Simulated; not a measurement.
# What PBE and CCSD(T) cost for CH3Si2

CH3Si2 (SMILES [CH2-][Si]#[SiH]) has 6 atoms, and is taken here with a charge of −1 and with spin multiplicity 1. A run at the CCSD(T)/def2-TZVPPD level (184 basis functions) needed 11 s, on 2 threads of an Intel Xeon 6975P-C (Granite Rapids). Every run below took under a minute.

Neighbour distances: Si–Si 2.17 Å, Si–C 1.73 Å, Si–H 1.54 Å, C–H 1.09 Å. Single points, computed with an electronic-structure code. Settings: def2-TZVPPD (184 functions). Hardware for each run: 2 threads of an Intel Xeon 6975P-C (Granite Rapids).

| Method | Energy (hartree) | Correlation energy (hartree) | HOMO–LUMO gap (eV) | Wall time | Notes |
| --- | --- | --- | --- | --- | --- |
| PBE-D4 | −618.52838 | – | – | 0.95 s |  |
| r²SCAN-D4 | −618.78985 | – | – | 1.6 s |  |
| B3LYP-D4 | −618.91935 | – | – | 1.4 s |  |
| PBE0-D4 | −618.57698 | – | 3.92 | 1.2 s |  |
| ωB97M-V | −618.79906 | – | – | 3.8 s |  |
| CCSD(T) | −617.88280 | −0.47679 | – | 11 s | 11 frozen orbitals |

With matching settings and hardware, ωB97M-V took about 2.3 times as long as r²SCAN-D4, and CCSD(T) about 6.7 times.

The CCSD(T) run was launched with `dft run in.yaml --threads 2 --pin off --events-out ev --progress --plain --max-ram 4352MiB`.

Each time is the wall time of a single run on a shared host, where other jobs can slow it. The program was a development build of December 2026, and later builds may differ in speed. Unless noted, its times include a search for a lower state from other starts. The results hold for the settings shown, and need not be converged.
